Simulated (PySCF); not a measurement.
# How long does PBE0 take for C5H8Cl2F2?

C5H8Cl2F2 (SMILES CC(F)(Cl)CC(C)(F)Cl) has 17 atoms, and is taken here as neutral and with spin multiplicity 1. An NMR calculation at the PBE0/pcSseg-1 level (207 basis functions) took 37 s in PySCF, on 1 thread of an Intel Xeon Platinum 8581C (Emerald Rapids).

Neighbour distances: C–Cl 1.81 Å, C–F 1.37 Å, C–C 1.51 to 1.53 Å, C–H 1.09 Å. NMR calculation with field gradients, run with PySCF 2.14.0 (with in-house routines). Settings: pcSseg-1 (207 functions); density fitting; continuum solvent, benzene. PBE0 took 37 s on 1 thread of an Intel Xeon Platinum 8581C (Emerald Rapids). Result: mean C shielding 112.9 ppm, mean H shielding 29.39 ppm, HOMO–LUMO gap 8.62 eV.

Another geometry was used too. Neighbour distances: C–Cl 1.78 Å, C–F 1.37 Å, C–C 1.51 to 1.53 Å, C–H 1.09 Å. Single point, computed with PySCF 2.14.0 (with in-house routines). Settings: pcseg-1 (174 functions); density fitting. OLYP took 25 s on 1 thread of an Intel Xeon Platinum 8581C (Emerald Rapids). Result: energy −1315.21536 hartree, HOMO–LUMO gap 6.73 eV, dipole 0.94 D.

Times are wall-clock times, each measured once on a shared host, where other jobs can slow it. Results belong to these settings; their convergence is not shown here.
